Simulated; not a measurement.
# Timings for C2HLiSn: HF and r²SCAN

C2HLiSn has 5 atoms, and is taken here as neutral and with spin multiplicity 1. A run at the r²SCAN-D4/def2-SVP level (68 basis functions) needed 4.8 s, on 1 thread of an Intel Xeon at 2.5 GHz (Skylake/Cascade Lake). Every run below took under ten seconds.

Neighbour distances include: Sn–C 2.15 Å, Li–Sn 2.65 Å, C–C 1.22 Å, Li–C 2.30 Å. Single points, computed with an electronic-structure code. Each run used 1 thread of an Intel Xeon at 2.5 GHz (Skylake/Cascade Lake).
- r²SCAN-D4 (def2-SVP, 68 functions; no search from other starts; core potential): 4.8 s; energy −298.50697 hartree
- HF (STO-3G, 43 functions): 2.6 s; energy −6045.93009 hartree

No cost ratio is given, since the runs differ in settings.

The r²SCAN-D4/def2-SVP run was launched with `dft run input.yaml --threads 1 --pin off --max-ram 2610MiB --events-out events.jsonl --progress --plain --runs-dir runs`.

Times are wall-clock times, each measured once on a shared host, where other jobs can slow it. The times of the program are those of a development build of December 2026. Unless noted, its times include a search for a lower state from other starts. Results belong to these settings; their convergence is not shown here.
